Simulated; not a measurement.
# What PBE and CCSDT(Q) cost for CHAlP

CHAlP has 4 atoms, and is taken here as neutral and with spin multiplicity 4, which need not be its ground state. A run at the CCSDT(Q)/cc-pVDZ level (55 basis functions) took 81 s, on 1 thread of an Arm Neoverse V1.

Neighbour distances: Al–P 2.15 Å, Al–C 1.90 Å, P–H 1.44 Å. Single points, run with an electronic-structure code. Hardware for each run: 1 thread of an Arm Neoverse V1.

| Method | Basis | Energy (hartree) | Correlation energy (hartree) | Wall time | Notes |
| --- | --- | --- | --- | --- | --- |
| PBE | cc-pVDZ (55 functions) | −621.92519 | – | 7.5 s | unrestricted |
| r²SCAN | cc-pVDZ (55 functions) | −622.20240 | – | 19 s | unrestricted |
| HF | cc-pVDZ (55 functions) | −620.95156 | – | 2.7 s | unrestricted |
| B3LYP | cc-pVDZ (55 functions) | −622.30530 | – | 7.0 s | unrestricted |
| HSE06 | cc-pVDZ (55 functions) | −621.96567 | – | 7.5 s | unrestricted |
| ωB97M-V | cc-pVDZ (55 functions) | −622.21691 | – | 32 s | unrestricted |
| B2PLYP | cc-pVDZ (55 functions) | −621.97535 | – | 14 s | 11 frozen orbitals; unrestricted |
| MP2 | def2-SVP (55 functions) | −620.94954 | −0.22341 | 5.5 s | 11 frozen orbitals; restricted open-shell; also forces |
| RPA@PBE | cc-pVDZ (55 functions) | −621.36242 | −0.45363 | 12 s | 11 frozen orbitals; unrestricted |
| CCSD(T) | cc-pVDZ (55 functions) | −621.22923 | −0.27768 | 13 s | 11 frozen orbitals; unrestricted |
| CCSDT(Q) | cc-pVDZ (55 functions) | −621.23251 | −0.28095 | 81 s | 11 frozen orbitals; unrestricted |

No ratio to PBE/cc-pVDZ is drawn for the higher levels, because of different settings or searches for a lower state. CCSDT(Q)/cc-pVDZ lies 3.28 millihartree below CCSD(T)/cc-pVDZ.

The CCSDT(Q)/cc-pVDZ run was launched with `dft run in.yaml --threads 1 --pin off --events-out ev --progress --plain --max-ram 2393MiB`.

Times are wall-clock times, each measured once on a host shared with other jobs, which makes it rough. The times of the program are those of a development build of December 2026. Unless noted, its times include a search for a lower state from other starts. Results belong to these settings; their convergence is not shown here.
